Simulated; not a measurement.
# What PBE and CCSD(T) cost for C5H8O2

C5H8O2 has 15 atoms, and is taken here with a charge of +1 and with spin multiplicity 2. A run at the CCSD(T)/def2-TZVPP level (329 basis functions) needed 64 s, on one NVIDIA H100 GPU and 2 threads of an AMD EPYC 7R13 (Zen 3). Every run below took under five minutes.

Neighbour distances: C–O 1.20 to 1.42 Å, C–C 1.48 to 1.51 Å, C–H 1.08 to 1.09 Å. Single points, run with an electronic-structure code. Settings: unrestricted. Each one ran with one NVIDIA H100 GPU and 2 threads of an AMD EPYC 7R13 (Zen 3).

| Method | Basis | Energy (hartree) | Correlation energy (hartree) | Wall time | Notes |
| --- | --- | --- | --- | --- | --- |
| PBE-D4 | def2-TZVPP (329 functions) | −345.15807 | – | 5.5 s |  |
| r²SCAN-D4 | def2-TZVPP (329 functions) | −345.37502 | – | 7.5 s |  |
| B3LYP-D4 | def2-TZVPP (329 functions) | −345.57328 | – | 5.0 s |  |
| PBE0-D4 | def2-TZVPP (329 functions) | −345.16621 | – | 5.5 s |  |
| ωB97M-V | def2-TZVPP (329 functions) | −345.40919 | – | 8.1 s |  |
| B2PLYP | def2-TZVPP (329 functions) | −345.26771 | – | 10 s | 7 frozen orbitals |
| MP2 | def2-QZVPP (639 functions) | −344.84447 | −1.30765 | 16 s | 7 frozen orbitals |
| CCSD(T) | def2-TZVPP (329 functions) | −344.85447 | −1.33322 | 64 s | 7 frozen orbitals |

No ratio to PBE-D4/def2-TZVPP is drawn for the higher levels, because of different settings or searches for a lower state.

The CCSD(T)/def2-TZVPP run was launched with `dft run in.yaml --threads 2 --pin off --events-out ev --progress --plain --max-ram 22528MiB --backend cuda --devices 0, --max-vram 18GiB`.

Each time is the wall time of a single run on a shared host, where other jobs can slow it. Other jobs may have used the GPU too. The times of the program are those of a development build of December 2026. Unless noted, its times include a search for a lower state from other starts. The results hold for the settings shown, and need not be converged.
